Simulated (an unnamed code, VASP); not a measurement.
# How long does r²SCAN take for Cs3ScCl6?

The system is a crystal of composition Cs3ScCl6. A relaxation of cell and atoms at the r²SCAN+rVV10 level (10 atoms, 4×4×4 k mesh) needed 5.1 min in the unnamed code, on 4 threads of an Intel Xeon at 2.5 GHz (Skylake/Cascade Lake).

Starting cell: 10 atoms, space group I4/mmm, edges of 8.189 Å, angles of 120.9°, 120.9° and 88.4°, 38.28 Å³ per atom. Relaxation of cell and atoms, computed with the unnamed code. Settings: plane waves to 500 eV with PAW; a 4×4×4 k mesh; no spin polarisation. r²SCAN+rVV10 took 5.1 min on 4 threads of an Intel Xeon at 2.5 GHz (Skylake/Cascade Lake). Result: relaxed volume 38.33 Å³/atom, gap 4.52 eV.

The cell is the same as at the start above. Single point with forces and stress, run with VASP 6.6.1. Settings: plane waves to 500 eV with PAW (Cl, Cs_sv, Sc_sv); a 4×4×4 k mesh; no spin polarisation; PBEsol. Result: gap 4.05 eV, pressure 0.0 GPa, largest force 0.018 eV/Å.

The r²SCAN+rVV10 run was launched with `dft run input.yaml --threads 4 --pin off --max-ram 4608MiB --backend cpu --events-out ev --progress --plain --runs-dir out`.

Times are wall-clock times, each measured once on a shared host, where other jobs can slow it. The times of the unnamed code are those of a development build of December 2026. Gaps are read on the k mesh, which can miss the band edges. Results belong to these settings; their convergence is not shown here.
